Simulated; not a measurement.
CHLiOSi: results and run times by method

CHLiOSi has 5 atoms, and is taken here as neutral and with spin multiplicity 1. A run at the r²SCAN-D4/def2-SVP level (60 basis functions) finished in 4.8 s, on 1 thread of an Intel Xeon at 2.5 GHz (Skylake/Cascade Lake).

Neighbour distances include: Si–C 1.94 Å, Li–Si 2.43 Å, C–O 1.25 Å, Li–O 1.83 Å. Single points, run with an electronic-structure code. Each one ran with 1 thread of an Intel Xeon at 2.5 GHz (Skylake/Cascade Lake).

Method     Basis                    Energy (hartree)  Wall time  Notes
r²SCAN-D4  def2-SVP (60 functions)  −410.56558        4.8 s      no search from other starts
HF         STO-3G (25 functions)    −404.66148        0.98 s

No cost ratio is given, since the runs differ in settings. A busy host probably lengthened the run of r²SCAN-D4/def2-SVP.

The r²SCAN-D4/def2-SVP run was launched with:
    dft run input.yaml --threads 1 --pin off --max-ram 2610MiB --events-out events.jsonl --progress --plain --runs-dir runs

Each time is the wall time of a single run on a host shared with other jobs, which makes it rough. The program was a development build of December 2026, and later builds may differ in speed. Unless noted, its times include a search for a lower state from other starts. The results hold for the settings shown, and need not be converged.
